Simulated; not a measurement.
Timings for CH2AlInO: r²SCAN, CCSD(T) and more

CH2AlInO has 6 atoms, and is taken here as neutral and with spin multiplicity 1. A run at the CCSD(T)/def2-TZVP level (161 basis functions) took 40 s, on 2 threads of an Arm Neoverse V2. Every run below took under a minute.

Neighbour distances include: In–O 2.34 Å, In–C 2.33 Å, Al–O 1.78 Å, Al–C 2.41 Å. Single points, computed with an electronic-structure code. Settings: core potential. Each one ran with 2 threads of an Arm Neoverse V2.

Method   Basis                       Energy (hartree)  Correlation energy (hartree)  HOMO–LUMO gap (eV)  Dipole (D)  Wall time  Notes
PBE0     def2-TZVPD (194 functions)  −546.91786        –                             4.12                0.90        6.0 s      also forces
CCSD(T)  def2-TZVP (161 functions)   −545.85529        −0.77775                      –                   –           40 s       11 frozen orbitals

No cost ratio is given, since the runs differ in settings.

Another geometry was used too. Neighbour distances include: In–O 2.15 Å, In–C 2.70 Å, Al–O 1.79 Å, Al–C 2.05 Å. Single point, computed with an electronic-structure code. Settings: def2-SVP (82 functions); no search from other starts; core potential. r²SCAN-D4 took 1.3 s on 2 threads of an Arm Neoverse V2. Result: energy −546.90966 hartree.

The CCSD(T)/def2-TZVP run was launched with:
    dft run input.yaml --threads 2 --pin off --max-ram 4350MiB --events-out events.jsonl --progress --plain --runs-dir runs

Times are wall-clock times, each measured once on a shared host, where other jobs can slow it. The times of the program are those of a development build of December 2026. Unless noted, its times include a search for a lower state from other starts. The results hold for the settings shown, and need not be converged.
